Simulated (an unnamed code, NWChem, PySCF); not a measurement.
# The cost of calculations on C4H8O2

C4H8O2 (SMILES CCC(=O)OC) has 14 atoms, and is taken here as neutral and with spin multiplicity 1. A run at the CCSD(T)/def2-TZVPP level (298 basis functions) finished in 6.0 s in the unnamed code, on one NVIDIA H100 GPU and 2 threads of an AMD EPYC 7R13 (Zen 3).

Neighbour distances: C–O 1.20 to 1.42 Å, C–C 1.50 to 1.53 Å, C–H 1.09 Å. Single points, computed with the unnamed code. Each run used one NVIDIA H100 GPU and 2 threads of an AMD EPYC 7R13 (Zen 3).

| Method | Basis | Energy (hartree) | Correlation energy (hartree) | HOMO–LUMO gap (eV) | Dipole (D) | Wall time | Notes |
| --- | --- | --- | --- | --- | --- | --- | --- |
| PBE-D4 | def2-TZVPP (298 functions) | −307.46282 | – | 5.40 | 1.85 | 2.7 s | also forces |
| r²SCAN-D4 | def2-TZVPP (298 functions) | −307.65878 | – | 6.01 | 1.91 | 2.9 s | also forces |
| PBE0-D4 | def2-TZVPP (298 functions) | −307.48101 | – | 8.19 | – | 1.8 s |  |
| ωB97M-V | def2-TZVPP (298 functions) | −307.70061 | – | 12.69 | 1.90 | 4.1 s | also forces |
| ωB97X-V | def2-TZVPP (298 functions) | −307.73238 | – | 12.97 | – | 3.3 s |  |
| B2PLYP | def2-TZVPP (298 functions) | −307.58281 | – | – | – | 3.6 s | 6 frozen orbitals |
| MP2 | def2-QZVPP (582 functions) | −307.23215 | −1.22187 | – | – | 3.9 s | 6 frozen orbitals |
| CCSD(T) | def2-TZVPP (298 functions) | −307.22364 | −1.22750 | – | – | 6.0 s | 6 frozen orbitals |

No ratio to PBE-D4/def2-TZVPP is drawn for the higher levels, because of different settings or a GPU on a shared host.

Neighbour distances: C–O 1.20 to 1.42 Å, C–C 1.50 to 1.53 Å, C–H 1.09 Å. Single points with forces, run with NWChem 7.3.0. Settings: 6-31G* (100 functions). Hardware for each run: 1 thread of an Intel Xeon Platinum 8488C (Sapphire Rapids).

| Method | Energy (hartree) | Correlation energy (hartree) | HOMO–LUMO gap (eV) | Dipole (D) | Notes |
| --- | --- | --- | --- | --- | --- |
| PBE | −307.31751 | – | – | – |  |
| HF | −305.86815 | – | 16.93 | 1.97 |  |
| PBE0 | −307.34449 | – | 8.26 | 1.79 |  |
| MP2 | −306.72588 | −0.85773 | – | – | 6 frozen orbitals |

On like hardware and at like settings, PBE0 took about as long as PBE. No ratio to PBE is drawn for MP2, since the runs differ in settings.

Another geometry was used too. Neighbour distances: C–O 1.20 to 1.42 Å, C–C 1.51 to 1.52 Å, C–H 1.10 Å. NMR calculations, run with PySCF 2.14.0 (with in-house routines). Settings: pcSseg-1 (142 functions); density fitting. Each run used 1 thread of an Arm Neoverse V2.

| Method | Mean C shielding (ppm) | Mean H shielding (ppm) | HOMO–LUMO gap (eV) |
| --- | --- | --- | --- |
| B97-D | 113.1 | 29.10 | 5.68 |
| PBE0 | 117.2 | 28.99 | 8.42 |

The CCSD(T)/def2-TZVPP run was launched with `dft run in.yaml --threads 2 --pin off --events-out ev --progress --plain --max-ram 20480MiB --backend cuda --devices 0, --max-vram 18GiB`.

Each time is the wall time of a single run on a host shared with other jobs, which makes it rough. Other jobs may have used the GPU too. The times of the unnamed code are those of a development build of December 2026. Unless noted, its times include a search for a lower state from other starts. The results hold for the settings shown, and need not be converged.
